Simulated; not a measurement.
# Timings for CH5F2Si2: HF and r²SCAN

CH5F2Si2 (SMILES C[SiH+][SiH](F)F) has 10 atoms, and is taken here with a charge of +1 and with spin multiplicity 1. A run at the r²SCAN-D4/def2-SVP level (103 basis functions) took 2.4 s, on 2 threads of an Intel Xeon Platinum 8375C (Ice Lake). Every run below took under ten seconds.

Neighbour distances include: Si–Si 2.36 Å, Si–F 1.58 to 1.59 Å, Si–C 1.88 Å, Si–H 1.44 to 1.47 Å. Single points, run with an electronic-structure code. Each one ran with 2 threads of an Intel Xeon Platinum 8375C (Ice Lake).
- r²SCAN-D4 (def2-SVP, 103 functions; no search from other starts): 2.4 s; energy −819.04523 hartree, HOMO–LUMO gap 3.35 eV
- HF (STO-3G, 38 functions): 0.28 s; energy −807.44874 hartree

No ratio is drawn from the two times, since the runs differ in settings.

The r²SCAN-D4/def2-SVP run was launched with `dft run input.yaml --threads 2 --pin off --max-ram 4350MiB --events-out events.jsonl --progress --plain --runs-dir runs`.

Each time is the wall time of a single run on a shared host, where other jobs can slow it. The program was a development build of December 2026, and later builds may differ in speed. Unless noted, its times include a search for a lower state from other starts. The results hold for the settings shown, and need not be converged.
